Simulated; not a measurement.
# Timings for BiTe3: PBE and r²SCAN

The system is a crystal of composition BiTe3. A run at the r²SCAN level (8 atoms, 6×6×4 k mesh) finished in 88 s, on 1 thread of an Arm Neoverse N1. Every run below took under five minutes.

Cell: 8 atoms, space group P6_3/mcm, edges of 6.219, 6.219 and 8.061 Å, angles of 90°, 90° and 120°, 33.75 Å³ per atom. Single points with forces and stress, run with an electronic-structure code. Settings: a 6×6×4 k mesh; no spin polarisation. Hardware for each run: 1 thread of an Arm Neoverse N1.

| Method | Basis | Gap (eV) | Pressure (GPa) | Largest force (eV/Å) | Wall time |
| --- | --- | --- | --- | --- | --- |
| PBE | PAW, 420 eV | none | 0.1 | 0.006 | 38 s |
| r²SCAN | PAW, 500 eV | none | −0.5 | 0.068 | 88 s |

No ratio is drawn from the two times, since the runs differ in settings.

The r²SCAN run was launched with `dft run input.yaml --threads 1 --pin off --max-ram 2560MiB --backend cpu --events-out ev --progress --plain --runs-dir out`.

Times are wall-clock times, each measured once on a host shared with other jobs, which makes it rough. The program was a development build of December 2026, and later builds may differ in speed. Results belong to these settings; their convergence is not shown here.
